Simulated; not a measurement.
# Timings for B4P4H16: PBE and PBE0

B4P4H16 has 24 atoms, and is taken here as neutral and with spin multiplicity 3, which need not be its ground state. A run at the PBE0-D4/def2-TZVP level (368 basis functions) needed 41 s, on one NVIDIA H100 GPU and 2 threads of an AMD EPYC 7R13 (Zen 3). Every run below took under a minute.

Neighbour distances: B–P 1.95 Å, P–H 1.42 Å, B–H 1.22 Å. Single points, computed with an electronic-structure code. Settings: def2-TZVP (368 functions); unrestricted; no search from other starts. Each run used one NVIDIA H100 GPU and 2 threads of an AMD EPYC 7R13 (Zen 3).

| Method | Energy (hartree) | Wall time | Notes |
| --- | --- | --- | --- |
| PBE-D4 | −1473.56245 | 10 s | started from an earlier run |
| PBE0-D4 | −1473.69973 | 41 s |  |

No cost ratio is given, since the runs differ in settings.

The PBE0-D4 run was launched with `dft run in.yaml --threads 2 --pin off --events-out ev --progress --plain --max-ram 22528MiB --backend cuda --devices 0, --max-vram 18GiB`.

Each time is the wall time of a single run on a shared host, where other jobs can slow it. Other jobs may have used the GPU too. The program was a development build of December 2026, and later builds may differ in speed. The results hold for the settings shown, and need not be converged.
